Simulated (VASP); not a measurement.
# K3Sr: results and run times by method

The system is a crystal of composition K3Sr. A relaxation of cell and atoms at the r²SCAN level (4 atoms, 8×8×8 k mesh) took 98 min in VASP, with 1 MPI rank on an AMD EPYC (Zen 3).

Starting cell: 4 atoms, space group Fm-3m, edges of 7.306 Å, angles of 60°, 68.93 Å³ per atom. Relaxations of cell and atoms, computed with VASP 6.6.1. Settings: no spin polarisation.

| Method | Basis | k mesh | Relaxed volume (Å³/atom) | Gap (eV) | Wall time | Hardware |
| --- | --- | --- | --- | --- | --- | --- |
| LDA | PAW (K_sv, Sr_sv), 600 eV | 4×4×4 | 60.42 | none | 7.5 min | 1 MPI rank, AMD EPYC 7R13 (Zen 3) |
| PBEsol | PAW (K_sv, Sr_sv), 500 eV | 4×4×4 | 65.79 | none | 2.2 min | 1 MPI rank, AMD EPYC (Zen 5) |
| r²SCAN | PAW (K_sv, Sr_sv), 550 eV | 8×8×8 | 70.88 | none | 98 min | 1 MPI rank, AMD EPYC (Zen 3) |

No ratio to LDA is drawn for r²SCAN, since the runs differ in hardware and settings. The time of r²SCAN includes a first relaxation with PBE, which took 10 min.

Each step of the r²SCAN run was launched with `mpirun -np 1 vasp_std > vasp.out`.

Times are wall-clock times, each measured once on a shared host, where other jobs can slow it. The results hold for the settings shown, and need not be converged.
